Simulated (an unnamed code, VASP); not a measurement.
# What r²SCAN cost for PtIn

The system is a crystal of composition PtIn. A run at the r²SCAN level (8 atoms, 7×8×5 k mesh) finished in 27 min in VASP, with 1 MPI rank on an AMD EPYC (Zen 5).

Starting cell: 4 atoms, space group Pmma, edges of 4.771, 3.036 and 4.945 Å, angles of 90°, 17.91 Å³ per atom. Relaxation of cell and atoms, computed with the unnamed code. Settings: plane waves to 420 eV with PAW; a 10×14×8 k mesh; no spin polarisation; PBEsol. Result: relaxed volume 17.41 Å³/atom, no gap.

Another cell: 8 atoms, space group Pmma, edges of 4.987, 4.066 and 7.560 Å, angles of 90°, 19.16 Å³ per atom. Single point with forces and stress, computed with VASP 6.6.1. Settings: plane waves to 550 eV with PAW (In_d, Pt); a 7×8×5 k mesh; no spin polarisation. r²SCAN took 27 min with 1 MPI rank on an AMD EPYC (Zen 5). Result: no gap, pressure 37.9 GPa, largest force 4.561 eV/Å.

The forces show that the atoms are well away from equilibrium. The time of r²SCAN includes a first step with PBE, which took 6.3 min.

Each step of the r²SCAN run was launched with `mpirun -np 1 vasp_std > vasp.out`.

Each time is the wall time of a single run on a host shared with other jobs, which makes it rough. The unnamed code was a development build of December 2026. The results hold for the settings shown, and need not be converged.
